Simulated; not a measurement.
# The cost of calculations on Cs6

Cs6 has 6 atoms, and is taken here as neutral and with spin multiplicity 3, which need not be its ground state. A run at the PBE0/def2-TZVP level (174 basis functions) finished in 41 s, on 4 threads of an Arm Neoverse V2. Every run below took under five minutes.

Neighbour distances: Cs–Cs 5.16 to 5.48 Å. Single points, computed with an electronic-structure code. Settings: def2-TZVP (174 functions); unrestricted; no search from other starts; core potential. Each one ran with 4 threads of an Arm Neoverse V2.
- PBE (started from an earlier run): 27 s; energy −120.95386 hartree
- r²SCAN (started from an earlier run): 69 s; energy −120.95207 hartree
- PBE0: 41 s; energy −120.90336 hartree

No ratio to PBE is drawn for r²SCAN or PBE0, because of different settings or a start from an earlier run. ⟨S²⟩ of the unrestricted determinant reaches 2.50, against 2.00 for a pure spin state.

The PBE0 run was launched with `dft run in.yaml --threads 4 --pin off --events-out ev --progress --plain --max-ram 3916MiB`.

Times are wall-clock times, each measured once on a shared host, where other jobs can slow it. The program was a development build of December 2026, and later builds may differ in speed. Results belong to these settings; their convergence is not shown here.
